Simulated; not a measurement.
Timings for C2H9AlGe: PBE, CCSD(T) and more

C2H9AlGe has 13 atoms, and is taken here as neutral and with spin multiplicity 1. A run at the CCSD(T)/def2-TZVPP level (278 basis functions) took 4.4 min, on 4 threads of an Arm Neoverse V1. Every run below took under five minutes.

Neighbour distances include: Al–Ge 2.76 Å, Ge–C 1.95 Å, Al–C 1.96 Å, Ge–H 1.54 to 1.60 Å. Single points, run with an electronic-structure code. Each run used 4 threads of an Arm Neoverse V1.

Method     Basis                       Energy (hartree)  Correlation energy (hartree)  HOMO–LUMO gap (eV)  Dipole (D)  Wall time  Notes
PBE-D4     def2-TZVPP (278 functions)  −2400.51448       –                             4.94                2.21        3.2 s      also forces
r²SCAN-D4  def2-TZVPP (278 functions)  −2401.00053       –                             5.54                2.23        6.5 s      also forces
B3LYP-D4   def2-TZVPP (278 functions)  −2401.18241       –                             6.47                2.14        7.0 s      also forces
PBE0-D4    def2-TZVPP (278 functions)  −2400.61393       –                             6.89                –           4.3 s
ωB97X-V    def2-TZVPP (278 functions)  −2400.83703       –                             11.09               –           11 s
B2PLYP     def2-TZVPP (278 functions)  −2400.51625       –                             –                   –           7.5 s      16 frozen orbitals
MP2        def2-QZVPP (543 functions)  −2399.34247       −1.00360                      –                   –           32 s       16 frozen orbitals
CCSD(T)    def2-TZVPP (278 functions)  −2399.07461       −0.78859                      –                   –           4.4 min    16 frozen orbitals

On like hardware and at like settings, r²SCAN-D4/def2-TZVPP took about 2.1 times as long as PBE-D4/def2-TZVPP, and B3LYP-D4/def2-TZVPP about 2.2 times. No ratio to PBE-D4/def2-TZVPP is drawn for the other higher levels, since the runs differ in settings.

The CCSD(T)/def2-TZVPP run was launched with:
    dft run in.yaml --threads 4 --pin off --events-out ev --progress --plain --max-ram 10444MiB

Times are wall-clock times, each measured once on a host shared with other jobs, which makes it rough. The program was a development build of December 2026, and later builds may differ in speed. Unless noted, its times include a search for a lower state from other starts. Results belong to these settings; their convergence is not shown here.
